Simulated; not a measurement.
# How long does CCSD(T) take for C2H6FNOS?

C2H6FNOS (SMILES CNC(O)(F)S) has 12 atoms, and is taken here as neutral and with spin multiplicity 1. A run at the CCSD(T)/def2-TZVPP level (281 basis functions) took 7.0 min, on 4 threads of an Arm Neoverse V2. Every run below took under ten minutes.

Neighbour distances include: C–S 1.83 Å, C–F 1.38 Å, C–O 1.38 Å, C–N 1.40 to 1.45 Å. Single points, computed with an electronic-structure code. Each one ran with 4 threads of an Arm Neoverse V2.

| Method | Basis | Energy (hartree) | Correlation energy (hartree) | HOMO–LUMO gap (eV) | Dipole (D) | Wall time | Notes |
| --- | --- | --- | --- | --- | --- | --- | --- |
| BLYP-D4 | def2-TZVPP (281 functions) | −707.91489 | – | 5.05 | – | 2.7 s |  |
| revPBE-D4 | def2-TZVPP (281 functions) | −707.83449 | – | 5.13 | – | 2.8 s |  |
| B97M-V | def2-TZVPP (281 functions) | −707.80746 | – | 5.80 | – | 12 s |  |
| r²SCAN-D4 | def2-TZVPP (281 functions) | −707.79901 | – | 5.71 | 0.83 | 6.5 s | also forces |
| HSE06-D4 | def2-TZVPP (281 functions) | −707.49312 | – | 6.76 | – | 4.3 s |  |
| LC-ωPBE | def2-TZVPP (281 functions) | −707.68756 | – | 12.66 | – | 3.5 s |  |
| PBE0-D4 | def2-TZVPP (281 functions) | −707.51573 | – | 7.55 | – | 4.1 s |  |
| B2PLYP | def2-TZVPP (281 functions) | −707.63201 | – | – | – | 9.0 s | 10 frozen orbitals |
| MP2 | def2-QZVPP (535 functions) | −706.98609 | −1.31424 | – | – | 37 s | 10 frozen orbitals |
| RPA@PBE | def2-TZVPP (281 functions) | −707.49581 | −1.92239 | – | – | 8.0 s | 10 frozen orbitals |
| CCSD(T) | def2-TZVPP (281 functions) | −706.95212 | −1.30539 | – | – | 7.0 min | 10 frozen orbitals |

On like hardware and at like settings, B2PLYP/def2-TZVPP took about 3.3 times as long as BLYP-D4/def2-TZVPP, RPA@PBE/def2-TZVPP about 3.0 times and CCSD(T)/def2-TZVPP about 150 times. No ratio to BLYP-D4/def2-TZVPP is drawn for r²SCAN-D4/def2-TZVPP or MP2/def2-QZVPP, since the runs differ in settings.

The CCSD(T)/def2-TZVPP run was launched with `dft run in.yaml --threads 4 --pin off --events-out ev --progress --plain --max-ram 10444MiB`.

Each time is the wall time of a single run on a host shared with other jobs, which makes it rough. The times of the program are those of a development build of December 2026. Unless noted, its times include a search for a lower state from other starts. The results hold for the settings shown, and need not be converged.
